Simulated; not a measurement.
# How long does CCSD(T) take for C4H6O2Si?

C4H6O2Si (SMILES C=C[SiH]1OC=CO1) has 13 atoms, and is taken here as neutral and with spin multiplicity 1. A run at the CCSD(T)/def2-SVP level (132 basis functions) needed 17 s, on 4 threads of an Arm Neoverse V2. Every run below took under a minute.

Neighbour distances include: Si–O 1.70 Å, Si–C 1.85 Å, C–O 1.38 to 1.39 Å, C–C 1.34 Å. Single points, run with an electronic-structure code. Each run used 4 threads of an Arm Neoverse V2.

| Method | Basis | Energy (hartree) | Correlation energy (hartree) | Wall time | Notes |
| --- | --- | --- | --- | --- | --- |
| MP2 | def2-TZVPP (312 functions) | −595.00158 | −1.20973 | 7.5 s | 11 frozen orbitals |
| CCSD(T) | def2-SVP (132 functions) | −594.38048 | −1.05920 | 17 s | 11 frozen orbitals |

No ratio is drawn from the two times, since the runs differ in settings.

Another geometry was used too. Neighbour distances include: Si–O 1.66 Å, Si–C 1.88 Å, C–O 1.37 Å, C–C 1.32 Å. Single point, run with an electronic-structure code. Settings: def2-SVP (132 functions); no search from other starts. r²SCAN-D4 took 1.6 s on 4 threads of an Arm Neoverse V2. Result: energy −595.47455 hartree.

The CCSD(T)/def2-SVP run was launched with `dft run input.yaml --threads 4 --pin off --max-ram 7830MiB --events-out events.jsonl --progress --plain --runs-dir runs`.

Times are wall-clock times, each measured once on a shared host, where other jobs can slow it. The times of the program are those of a development build of December 2026. Unless noted, its times include a search for a lower state from other starts. Results belong to these settings; their convergence is not shown here.
